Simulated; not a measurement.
In3F9: results and run times by method

In3F9 has 12 atoms, and is taken here with a charge of +1 and with spin multiplicity 2. A run at the PBE0-D4/def2-SVP level (204 basis functions) took 56 s, on 4 threads of an Arm Neoverse V2. Every run below took under five minutes.

Neighbour distances: In–In 3.10 to 3.40 Å, In–F 1.93 to 2.42 Å. Single points, run with an electronic-structure code. Settings: def2-SVP (204 functions); unrestricted; no search from other starts; core potential. Each one ran with 4 threads of an Arm Neoverse V2.

Method      Energy (hartree)  Wall time  Notes
PBE-D4      −1467.37807       42 s       started from an earlier run
PBE0-D4     −1467.31256       56 s
r²SCAN0-D4  −1467.77611       93 s       started from an earlier run

No ratio to PBE-D4 is drawn for PBE0-D4 or r²SCAN0-D4, because of different settings or a start from an earlier run.

The PBE0-D4 run was launched with:
    dft run in.yaml --threads 4 --pin off --events-out ev --progress --plain --max-ram 6963MiB

Times are wall-clock times, each measured once on a host shared with other jobs, which makes it rough. The program was a development build of December 2026, and later builds may differ in speed. Results belong to these settings; their convergence is not shown here.
